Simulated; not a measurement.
# How long does r²SCAN take for GeSi2H4F?

GeSi2H4F (SMILES F[SiH2][Ge]=[SiH2]) has 8 atoms, and is taken here as neutral and with spin multiplicity 2. A run at the r²SCAN-D4/def2-SVP level (102 basis functions) needed 4.2 s, on 2 threads of an Intel Xeon Platinum 8259CL (Cascade Lake). Every run below took under ten seconds.

Neighbour distances: Ge–Si 2.29 to 2.39 Å, Si–F 1.63 Å, Si–H 1.47 to 1.48 Å. Single points, computed with an electronic-structure code. Settings: unrestricted. Hardware for each run: 2 threads of an Intel Xeon Platinum 8259CL (Cascade Lake).
- r²SCAN-D4 (def2-SVP, 102 functions; no search from other starts): 4.2 s; energy −2757.59573 hartree
- HF (STO-3G, 45 functions): 1.4 s; energy −2723.24223 hartree

No cost ratio is given, since the runs differ in settings.

The r²SCAN-D4/def2-SVP run was launched with `dft run input.yaml --threads 2 --pin off --max-ram 4350MiB --events-out events.jsonl --progress --plain --runs-dir runs`.

Each time is the wall time of a single run on a host shared with other jobs, which makes it rough. The program was a development build of December 2026, and later builds may differ in speed. Unless noted, its times include a search for a lower state from other starts. Results belong to these settings; their convergence is not shown here.
